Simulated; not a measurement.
Si47C47F at 3 levels of theory: results, times and hardware

The system is a supercell of composition Si47C47F with a charge of −2 per cell. A run at the HSE06 level (95 atoms, 1×1×1 shifted k mesh) finished in 9.9 min, on 8 threads of an Arm Neoverse V1, building on an earlier run.

Cell: 95 atoms, edges of 10.718, 10.718 and 10.129 Å, angles of 90°, 90° and 120°, 10.61 Å³ per atom. Single points with forces, computed with an electronic-structure code. Settings: spin-polarised; total moment held.

Method  Basis                         k mesh         Gap (eV)  Largest force (eV/Å)  Net moment (μB)  Wall time  Hardware                                            Notes
PBE     PAW (an earlier set), 420 eV  2×2×2 shifted  0.42      0.085                 1.00             16 s       1 × NVIDIA H100 + 4 threads, AMD EPYC 7R13 (Zen 3)  started from an earlier run; also populations, field gradients and analysis of states
r²SCAN  PAW (an earlier set), 500 eV  1×1×1 shifted  0.97      0.440                 1.00             4.0 s      1 × NVIDIA H100 + 4 threads, AMD EPYC 7R13 (Zen 3)
HSE06   PAW (an earlier set), 420 eV  1×1×1 shifted  1.37      0.488                 1.00             9.9 min    8 threads, Arm Neoverse V1                          started from an earlier run; also populations, field gradients and analysis of states
HSE06   PAW (an earlier set), 420 eV  1×1×1 shifted  1.37      0.488                 1.00             38 s       1 × NVIDIA H100 + 4 threads, AMD EPYC 7R13 (Zen 3)  started from an earlier run; also populations, field gradients and analysis of states

No ratio to PBE is drawn for r²SCAN, HSE06 (CPU) or HSE06 (GPU), since the runs differ in hardware or settings.

The HSE06 (CPU) run was launched with:
    dft run input.yaml --threads 8 --pin off --max-ram 18841MiB --backend cpu --events-out ev --progress --plain --runs-dir out

Times are wall-clock times, each measured once on a shared host, where other jobs can slow it. Other jobs may have used the GPU too. The times of the program are those of a development build of December 2026. With spin, its times can include a search for a lower state. Gaps lie between the cell's highest filled and lowest empty level on the k mesh. The results hold for the settings shown, and need not be converged.
